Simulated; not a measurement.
# How long does CCSD(T) take for BH2SeF3?

BH2SeF3 has 7 atoms, and is taken here as neutral and with spin multiplicity 1. A run at the CCSD(T)/def2-TZVPP level (200 basis functions) took 2.1 min, on 4 threads of an Arm Neoverse V1.

Neighbour distances: B–Se 1.96 Å, B–F 1.31 Å, Se–H 1.47 Å, F–H 0.93 Å. No bond of normal length joins BHSeF2 and HF, which come within 2.42 Å. The geometry need not be a minimum. Single points, computed with an electronic-structure code. Each one ran with 4 threads of an Arm Neoverse V1.

| Method | Basis | Energy (hartree) | Correlation energy (hartree) | HOMO–LUMO gap (eV) | Wall time | Notes |
| --- | --- | --- | --- | --- | --- | --- |
| BLYP-D4 | def2-TZVPP (200 functions) | −2727.44308 | – | – | 1.3 s |  |
| PBE-D4 | def2-TZVPP (200 functions) | −2726.74986 | – | – | 1.4 s |  |
| B97M-V | def2-TZVPP (200 functions) | −2726.89368 | – | – | 6.0 s |  |
| r²SCAN-D4 | def2-TZVPP (200 functions) | −2727.28217 | – | – | 2.9 s |  |
| HF | STO-3G (40 functions) | −2693.30189 | – | – | 0.15 s |  |
| B3LYP-D4 | def2-TZVPP (200 functions) | −2727.48012 | – | – | 2.3 s |  |
| PBE0-D4 | def2-TZVPP (200 functions) | −2726.83001 | – | 8.01 | 2.1 s |  |
| ωB97M-V | def2-TZVPP (200 functions) | −2727.21136 | – | – | 7.0 s |  |
| B2PLYP | def2-TZVPP (200 functions) | −2726.87340 | – | – | 3.9 s | 13 frozen orbitals |
| MP2 | def2-QZVPP (377 functions) | −2725.88875 | −1.52174 | – | 14 s | 13 frozen orbitals |
| RPA@PBE | def2-TZVPP (200 functions) | −2725.94763 | −1.70804 | – | 3.7 s | 13 frozen orbitals |
| CCSD(T) | def2-TZVPP (200 functions) | −2725.48890 | −1.18376 | – | 2.1 min | 13 frozen orbitals |

On like hardware and at like settings, B2PLYP/def2-TZVPP took about 2.9 times as long as PBE-D4/def2-TZVPP, RPA@PBE/def2-TZVPP about 2.7 times and CCSD(T)/def2-TZVPP about 93 times. No ratio to PBE-D4/def2-TZVPP is drawn for MP2/def2-QZVPP, since the runs differ in settings.

The CCSD(T)/def2-TZVPP run was launched with `dft run in.yaml --threads 4 --pin off --events-out ev --progress --plain --max-ram 9574MiB`.

Times are wall-clock times, each measured once on a shared host, where other jobs can slow it. The program was a development build of December 2026, and later builds may differ in speed. Unless noted, its times include a search for a lower state from other starts. The results hold for the settings shown, and need not be converged.
